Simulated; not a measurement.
# The cost of calculations on CdSnS2

The system is a crystal of composition CdSnS2. A relaxation of cell and atoms at the r²SCAN+rVV10 level (8 atoms, 12×12×2 k mesh) finished in 61 s, on 4 threads of an Arm Neoverse V2. Every run below took under five minutes.

Starting cell: 8 atoms, space group P6_3/mmc, edges of 3.863, 3.863 and 13.496 Å, angles of 90°, 90° and 120°, 21.80 Å³ per atom. Relaxation of cell and atoms, run with an electronic-structure code. Settings: plane waves to 500 eV with PAW; a 12×12×2 k mesh; no spin polarisation. r²SCAN+rVV10 took 61 s on 4 threads of an Arm Neoverse V2. Result: relaxed volume 22.28 Å³/atom, no gap.

Starting cell: 8 atoms, space group P1, edges of 3.922, 3.924 and 13.622 Å, angles of 89.5°, 91.5° and 120.9°, 22.48 Å³ per atom. Relaxation of cell and atoms, run with an electronic-structure code. Further output: fields on a grid. Settings: plane waves to 420 eV with PAW; a 6×6×2 k mesh; no spin polarisation. PBEsol took 1.9 min on 4 threads of an Arm Neoverse V2. Result: relaxed volume 23.98 Å³/atom, gap 0.41 eV.

The r²SCAN+rVV10 run was launched with `dft run input.yaml --threads 4 --pin off --max-ram 4608MiB --backend cpu --events-out ev --progress --plain --runs-dir out`.

Times are wall-clock times, each measured once on a shared host, where other jobs can slow it. The times of the program are those of a development build of December 2026. Gaps are read on the k mesh, which can miss the band edges. Results belong to these settings; their convergence is not shown here.
